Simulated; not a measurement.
# What PBE and PBE0 cost for C12H21N

C12H21N (SMILES [C-]#[N+]CCCCCCCCCC=C) has 34 atoms, and is taken here as neutral and with spin multiplicity 3, which need not be its ground state. A run at the PBE0-D4/def2-SVP level (287 basis functions) finished in 13 s, on 4 threads of an Intel Xeon Platinum 8375C (Ice Lake). Every run below took under a minute.

Neighbour distances: C–N 1.19 to 1.42 Å, C–C 1.34 to 1.54 Å, C–H 1.10 to 1.12 Å. Single points, run with an electronic-structure code. Settings: unrestricted; no search from other starts. Each one ran with 4 threads of an Intel Xeon Platinum 8375C (Ice Lake).

| Method | Basis | Energy (hartree) | Dipole (D) | Wall time | Notes |
| --- | --- | --- | --- | --- | --- |
| PBE-D4 | def2-SVP (287 functions) | −523.37405 | – | 7.5 s | started from an earlier run |
| PBE0-D4 | def2-SVP (287 functions) | −523.46466 | – | 13 s |  |
| r²SCANh-D3(BJ) | def2-SVPD (428 functions) | −523.76149 | 4.23 | 56 s | also forces |

No ratio to PBE-D4/def2-SVP is drawn for PBE0-D4/def2-SVP or r²SCANh-D3(BJ)/def2-SVPD, since the runs differ in settings.

The PBE0-D4/def2-SVP run was launched with `dft run in.yaml --threads 4 --pin off --events-out ev --progress --plain --max-ram 6963MiB`.

Times are wall-clock times, each measured once on a host shared with other jobs, which makes it rough. The times of the program are those of a development build of December 2026. Results belong to these settings; their convergence is not shown here.
